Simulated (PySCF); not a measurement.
# Timings for C6H8F4O2: BLYP and PBE0

C6H8F4O2 (SMILES CC(=O)OC(F)C(C)C(F)(F)F) has 20 atoms, and is taken here as neutral and with spin multiplicity 1. An NMR calculation at the PBE0/6-31G* level (184 basis functions) finished in 64 s in PySCF, on 1 thread of an Arm Neoverse N1. Every run below took under five minutes.

Neighbour distances: C–F 1.33 to 1.37 Å, C–O 1.20 to 1.39 Å, C–C 1.49 to 1.53 Å, C–H 1.09 to 1.10 Å. NMR calculations, computed with PySCF 2.14.0 (with in-house routines). Settings: 6-31G* (184 functions); density fitting. Each run used 1 thread of an Arm Neoverse N1.
- BLYP: 87 s; mean C shielding 110.8 ppm, mean H shielding 30.11 ppm, HOMO–LUMO gap 5.49 eV
- PBE0: 64 s; mean C shielding 118.9 ppm, mean H shielding 30.01 ppm, HOMO–LUMO gap 8.38 eV

On like hardware and at like settings, PBE0 took about 0.73 times as long as BLYP. A ratio under one can come from fewer iterations or a quieter host.

Each time is the wall time of a single run on a shared host, where other jobs can slow it. The results hold for the settings shown, and need not be converged.
